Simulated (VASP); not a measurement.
# What PBEsol and HSE06 cost for AgGaSe2

The system is a crystal of composition AgGaSe2. A run at the HSE06 level (4 atoms, 4×4×4 k mesh) needed 56 min in VASP, with 1 MPI rank on an Intel Xeon Platinum 8488C (Sapphire Rapids).

Cell: 4 atoms, space group P-4m2, edges of 3.985, 3.985 and 6.332 Å, angles of 90°, 25.15 Å³ per atom. Single point with forces and stress, computed with VASP 6.6.1. Settings: plane waves to 400 eV with PAW (Ag, Ga_d, Se); a 4×4×4 k mesh; no spin polarisation. HSE06 took 56 min with 1 MPI rank on an Intel Xeon Platinum 8488C (Sapphire Rapids). Result: gap 0.89 eV, pressure −0.3 GPa, largest force 0.008 eV/Å.

The time of HSE06 includes a first step with PBE, which took 22 s.

Another cell: 4 atoms, space group P-4m2, edges of 4.038, 4.038 and 6.337 Å, angles of 90°, 25.83 Å³ per atom. Single point with forces, stress and fields on a grid, computed with VASP 6.6.1. Settings: plane waves to 500 eV with PAW (Ag, Ga_d, Se); a 4×4×4 k mesh; no spin polarisation. PBEsol took 31 s with 1 MPI rank on an Intel Xeon Platinum 8488C (Sapphire Rapids). Result: no gap, pressure −2.9 GPa, largest force 0.053 eV/Å.

Each step of the HSE06 run was launched with `mpirun -np 1 vasp_std > vasp.out`.

Times are wall-clock times, each measured once on a host shared with other jobs, which makes it rough. Gaps are read on the k mesh, which can miss the band edges. Results belong to these settings; their convergence is not shown here.
